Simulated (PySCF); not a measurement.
What WP04 and PBE0 cost for C6H8F3

C6H8F3 (SMILES C[C+](C)C=CC(F)(F)F) has 17 atoms, and is taken here with a charge of +1 and with spin multiplicity 1. A TDDFT calculation at the PBE0/def2-SVPD level (253 basis functions) finished in 87 s in PySCF, on 1 thread of an Arm Neoverse N1. Every run below took under five minutes.

Neighbour distances: C–F 1.32 to 1.35 Å, C–C 1.34 to 1.51 Å, C–H 1.08 to 1.10 Å. TDDFT calculations with polarisability, run with PySCF 2.14.0 (with in-house routines). Settings: density fitting. Each one ran with 1 thread of an Arm Neoverse N1.

Method  Basis                      Lowest singlet excitation (eV)  HOMO–LUMO gap (eV)  Wall time  Notes
PBE0    def2-SVPD (253 functions)  4.38                            5.10                87 s       6 singlets and 2 triplets
WP04    pcseg-1 (166 functions)    4.22                            4.12                51 s       6 singlets and 5 triplets; continuum solvent, benzene

No cost ratio is given, since the runs differ in settings.

Times are wall-clock times, each measured once on a host shared with other jobs, which makes it rough. Results belong to these settings; their convergence is not shown here.
